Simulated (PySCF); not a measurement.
# Timings for GaNH2I2: PBE, CCSD(T) and more

GaNH2I2 has 6 atoms, and is taken here as neutral and with spin multiplicity 1. A run at the CCSD(T)/def2-TZVP level (191 basis functions) needed 12 min in PySCF, on 4 threads of an Intel Xeon Platinum 8375C (Ice Lake).

Neighbour distances: Ga–I 2.47 Å, Ga–N 1.80 Å, N–H 1.01 Å. Single points, computed with PySCF 2.14.0. Settings: def2-TZVPP (207 functions); density fitting; core potential. Hardware for each run: 2 threads of an Arm Neoverse V1.

| Method | Energy (hartree) | HOMO–LUMO gap (eV) | Dipole (D) | Wall time | Notes |
| --- | --- | --- | --- | --- | --- |
| PBE-D4 | −2576.01358 | 3.98 | 2.02 | 55 s |  |
| SVWN5 | −2572.11455 | 3.90 | 2.08 | 36 s |  |
| r²SCAN-D4 | −2576.58573 | 4.52 | 2.05 | 65 s |  |
| B3LYP-D4 | −2576.64159 | 5.52 | 1.99 | 27 s |  |
| PBE0-D4 | −2576.10864 | 6.07 | 2.00 | 26 s |  |
| ωB97M-V | −2576.23168 | 9.97 | 2.01 | 2.0 min |  |
| PBE-QIDH | −2575.29156 | – | – | 31 s | 23 frozen orbitals |

With matching settings and hardware, r²SCAN-D4 took about 1.2 times as long as PBE-D4, ωB97M-V about 2.2 times and PBE-QIDH about 0.56 times. A ratio under one can come from fewer iterations or a quieter host.

Neighbour distances: Ga–I 2.47 Å, Ga–N 1.80 Å, N–H 1.01 Å. Single points, run with PySCF 2.14.0. Settings: density fitting; core potential. Each one ran with 4 threads of an Intel Xeon Platinum 8375C (Ice Lake).

| Method | Basis | Energy (hartree) | Correlation energy (hartree) | Wall time | Notes |
| --- | --- | --- | --- | --- | --- |
| MP2 | def2-TZVPP (207 functions) | −2573.78144 | −1.42308 | 5.7 s | 18 frozen orbitals |
| CCSD(T) | def2-TZVP (191 functions) | −2573.75285 | −1.39639 | 12 min | 18 frozen orbitals |

No cost ratio is given, since the runs differ in settings.

The CCSD(T)/def2-TZVP run was launched with `python input.py`.

Times are wall-clock times, each measured once on a host shared with other jobs, which makes it rough. The results hold for the settings shown, and need not be converged.
